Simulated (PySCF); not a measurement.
# Timings for C2H15NSSi5: HF and PBE0

C2H15NSSi5 has 24 atoms, and is taken here as neutral and with spin multiplicity 1. An NMR calculation at the PBE0/6-31G* level (180 basis functions) needed 43 s in PySCF, on 1 thread of an Arm Neoverse V1. Every run below took under a minute.

Neighbour distances include: Si–S 2.14 to 2.16 Å, Si–Si 2.73 Å, Si–N 1.74 Å, Si–C 1.91 Å. NMR calculation, run with PySCF 2.14.0 (with in-house routines). Settings: 6-31G* (180 functions); density fitting. PBE0 took 43 s on 1 thread of an Arm Neoverse V1. Result: mean C shielding 184.9 ppm, mean H shielding 28.41 ppm, HOMO–LUMO gap 6.92 eV.

Another geometry was used too. Neighbour distances include: Si–S 2.07 to 2.10 Å, Si–Si 2.65 Å, Si–N 1.77 to 1.80 Å, Si–C 1.94 Å. Single point, run with PySCF 2.14.0 (with in-house routines). Settings: 6-31G* (180 functions); density fitting. HF took 7.4 s on 1 thread of an Arm Neoverse V1. Result: energy −1981.11464 hartree, HOMO–LUMO gap 12.99 eV, dipole 1.31 D.

Times are wall-clock times, each measured once on a host shared with other jobs, which makes it rough. The results hold for the settings shown, and need not be converged.
